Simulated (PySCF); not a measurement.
# C5H6N2O2: results and run times by method

C5H6N2O2 (SMILES COC(=O)c1cc[nH]n1) has 15 atoms, and is taken here as neutral and with spin multiplicity 1. An NMR calculation at the PBE0/6-311G** level (198 basis functions) needed 24 s in PySCF, on 1 thread of an Arm Neoverse V1. Every run below took under a minute.

Neighbour distances include: C–O 1.21 to 1.41 Å, N–N 1.32 Å, C–N 1.33 to 1.36 Å, C–C 1.38 to 1.48 Å. NMR calculations, run with PySCF 2.14.0 (with in-house routines). Settings: density fitting. Each one ran with 1 thread of an Arm Neoverse V1.

| Method | Basis | Mean C shielding (ppm) | Mean H shielding (ppm) | HOMO–LUMO gap (eV) | Wall time | Notes |
| --- | --- | --- | --- | --- | --- | --- |
| BP86 | pcSseg-1 (183 functions) | 58.3 | 25.15 | 4.70 | 19 s | continuum solvent, acetone |
| PBE0 | 6-311G** (198 functions) | 66.7 | 25.82 | 6.93 | 24 s |  |

No ratio is drawn from the two times, since the runs differ in settings.

Each time is the wall time of a single run on a shared host, where other jobs can slow it. The results hold for the settings shown, and need not be converged.
